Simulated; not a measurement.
# How long does CCSD(T) take for CH5AlBN?

CH5AlBN (SMILES B=[N][AlH][CH3]) has 9 atoms, and is taken here as neutral and with spin multiplicity 1. A run at the CCSD(T)/def2-TZVP level (160 basis functions) needed 33 s, on 2 threads of an Intel Xeon at 2.5 GHz (Skylake/Cascade Lake). Every run below took under a minute.

Neighbour distances include: Al–N 1.79 Å, Al–C 1.95 Å, B–N 1.26 Å, Al–H 1.59 Å. Single points, run with an electronic-structure code. Each run used 2 threads of an Intel Xeon at 2.5 GHz (Skylake/Cascade Lake).
- PBE0 (def2-TZVPD, 199 functions; also forces): 8.7 s; energy −362.97357 hartree, HOMO–LUMO gap 6.72 eV, dipole 0.89 D
- CCSD(T) (def2-TZVP, 160 functions; 8 frozen orbitals): 33 s; energy −362.53120 hartree, correlation energy −0.59270 hartree

No ratio is drawn from the two times, since the runs differ in settings.

Another geometry was used too. Neighbour distances include: Al–N 1.79 Å, Al–C 1.99 Å, B–N 1.26 Å, Al–H 1.54 Å. Single point, computed with an electronic-structure code. Settings: def2-SVP (85 functions); no search from other starts. r²SCAN-D4 took 2.4 s on 2 threads of an Intel Xeon at 2.5 GHz (Skylake/Cascade Lake). Result: energy −362.91865 hartree, HOMO–LUMO gap 5.21 eV.

The CCSD(T)/def2-TZVP run was launched with `dft run input.yaml --threads 2 --pin off --max-ram 4350MiB --events-out events.jsonl --progress --plain --runs-dir runs`.

Each time is the wall time of a single run on a host shared with other jobs, which makes it rough. The times of the program are those of a development build of December 2026. Unless noted, its times include a search for a lower state from other starts. The results hold for the settings shown, and need not be converged.
